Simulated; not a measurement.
# The cost of calculations on AlSiH3Cl

AlSiH3Cl has 6 atoms, and is taken here as neutral and with spin multiplicity 2. A run at the r²SCAN-D4/def2-SVP level (69 basis functions) needed 11 s, on 1 thread of an AMD EPYC 7R43 (Zen 3). Every run below took under a minute.

Neighbour distances: Al–Cl 2.06 Å, Al–Si 2.49 Å, Si–H 1.49 Å, Al–H 1.57 Å. Single points, run with an electronic-structure code. Settings: unrestricted. Each one ran with 1 thread of an AMD EPYC 7R43 (Zen 3).
- r²SCAN-D4 (def2-SVP, 69 functions; no search from other starts): 11 s; energy −993.47071 hartree
- HF (STO-3G, 30 functions): 0.89 s; energy −980.91538 hartree

No cost ratio is given, since the runs differ in settings.

The r²SCAN-D4/def2-SVP run was launched with `dft run input.yaml --threads 1 --pin off --max-ram 2610MiB --events-out events.jsonl --progress --plain --runs-dir runs`.

Each time is the wall time of a single run on a host shared with other jobs, which makes it rough. The times of the program are those of a development build of December 2026. Unless noted, its times include a search for a lower state from other starts. The results hold for the settings shown, and need not be converged.
